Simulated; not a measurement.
How long does BCCD(T) take for GaPH4?

GaPH4 has 6 atoms, and is taken here with a charge of −1 and with spin multiplicity 2. A run at the BCCD(T)/cc-pVTZ level (133 basis functions) finished in 96 s, on 2 threads of an Arm Neoverse N1.

Neighbour distances: Ga–P 2.31 Å, Ga–H 1.57 Å, P–H 1.42 Å. Single point, run with an electronic-structure code. Settings: 6-31G (48 functions); unrestricted. RPA@PBE (no frozen orbitals) took 3.3 s on 2 threads of an Arm Neoverse N1. Result: energy −2266.34866 hartree, correlation energy −0.48482 hartree.

Another geometry was used too. Neighbour distances: Ga–P 2.22 Å, Ga–H 1.51 Å, P–H 1.36 Å. The geometry need not be a minimum. Single point, computed with an electronic-structure code. Settings: cc-pVTZ (133 functions); unrestricted; scalar-relativistic. BCCD(T) (14 frozen orbitals) took 96 s on 2 threads of an Arm Neoverse N1. Result: energy −2282.50195 hartree, correlation energy −0.40300 hartree.

The BCCD(T)/cc-pVTZ run was launched with:
    dft run in.yaml --threads 2 --pin off --events-out ev --progress --plain --max-ram 4352MiB

Each time is the wall time of a single run on a host shared with other jobs, which makes it rough. The times of the program are those of a development build of December 2026. Unless noted, its times include a search for a lower state from other starts. The results hold for the settings shown, and need not be converged.
